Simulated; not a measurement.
# What HF and r²SCAN cost for MgNSeS

MgNSeS has 4 atoms, and is taken here with a charge of +1 and with spin multiplicity 1. A run at the r²SCAN-D4/def2-SVP level (82 basis functions) needed 8.7 s, on 1 thread of an AMD EPYC (Zen 3). Every run below took under ten seconds.

Neighbour distances: N–Se 1.65 Å, Mg–S 2.49 Å, N–S 1.54 Å. Single points, run with an electronic-structure code. Each run used 1 thread of an AMD EPYC (Zen 3).

| Method | Basis | Energy (hartree) | Wall time | Notes |
| --- | --- | --- | --- | --- |
| r²SCAN-D4 | def2-SVP (82 functions) | −3053.64008 | 8.7 s | no search from other starts |
| HF | STO-3G (41 functions) | −3017.33936 | 1.9 s |  |

No ratio is drawn from the two times, since the runs differ in settings.

The r²SCAN-D4/def2-SVP run was launched with `dft run input.yaml --threads 1 --pin off --max-ram 2610MiB --events-out events.jsonl --progress --plain --runs-dir runs`.

Times are wall-clock times, each measured once on a host shared with other jobs, which makes it rough. The program was a development build of December 2026, and later builds may differ in speed. Unless noted, its times include a search for a lower state from other starts. Results belong to these settings; their convergence is not shown here.
